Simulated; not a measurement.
# Timings for C2H6S2: HF and r²SCAN

C2H6S2 (SMILES CS(C)=S) has 10 atoms, and is taken here as neutral and with spin multiplicity 1. A run at the r²SCAN-D4/def2-SVP level (94 basis functions) took 1.5 s, on 2 threads of an Arm Neoverse V2. Every run below took under ten seconds.

Neighbour distances: S–S 1.94 Å, C–S 1.85 Å, C–H 1.08 Å. Single points, run with an electronic-structure code. Each run used 2 threads of an Arm Neoverse V2.

| Method | Basis | Energy (hartree) | Wall time | Notes |
| --- | --- | --- | --- | --- |
| r²SCAN-D4 | def2-SVP (94 functions) | −875.76303 | 1.5 s | no search from other starts |
| HF | STO-3G (34 functions) | −864.55523 | 0.12 s |  |

No ratio is drawn from the two times, since the runs differ in settings.

The r²SCAN-D4/def2-SVP run was launched with `dft run input.yaml --threads 2 --pin off --max-ram 4350MiB --events-out events.jsonl --progress --plain --runs-dir runs`.

Times are wall-clock times, each measured once on a host shared with other jobs, which makes it rough. The times of the program are those of a development build of December 2026. Unless noted, its times include a search for a lower state from other starts. Results belong to these settings; their convergence is not shown here.
